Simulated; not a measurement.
# How long does HSE06 take for AgCu7O4?

The system is a periodic cell of composition AgCu7O4. A run at the HSE06 level (48 atoms, 1×1×1 shifted k mesh) needed 46 s, on one NVIDIA H100 GPU and 2 threads of an AMD EPYC 7R13 (Zen 3).

Cell: 48 atoms, edges of 8.570 Å, angles of 90°, 13.11 Å³ per atom. Single point with forces, populations, fields on a grid and analysis of states, run with an electronic-structure code. Settings: plane waves to 420 eV with PAW; a 1×1×1 shifted k mesh; no spin polarisation; symmetry off. HSE06 took 46 s on one NVIDIA H100 GPU and 2 threads of an AMD EPYC 7R13 (Zen 3). Result: gap 2.51 eV, largest force 0.065 eV/Å.

At one k point in this cell, the results of HSE06 may be off.

Starting cell: 48 atoms, edges of 8.561 Å, angles of 90°, 13.07 Å³ per atom. Relaxation of the atoms and part of the cell, run with an electronic-structure code. Further output: populations and fields on a grid. Settings: plane waves to 420 eV with PAW; a 1×1×1 shifted k mesh; no spin polarisation; symmetry off. PBEsol took 19 s on one NVIDIA H100 GPU and 2 threads of an AMD EPYC 7R13 (Zen 3). Result: relaxed volume 13.11 Å³/atom, gap 1.01 eV.

The HSE06 run was launched with `dft run in.yaml --threads 2 --pin off --max-ram 20900MiB --runs-dir r --events-out ev --progress --plain --backend cuda --devices 0, --max-vram 18GiB`.

Each time is the wall time of a single run on a host shared with other jobs, which makes it rough. Other jobs may have used the GPU too. The program was a development build of December 2026, and later builds may differ in speed. Gaps are read on the k mesh, which can miss the band edges. The 1×1×1 mesh is coarse, and a denser one would cost more. Results belong to these settings; their convergence is not shown here.
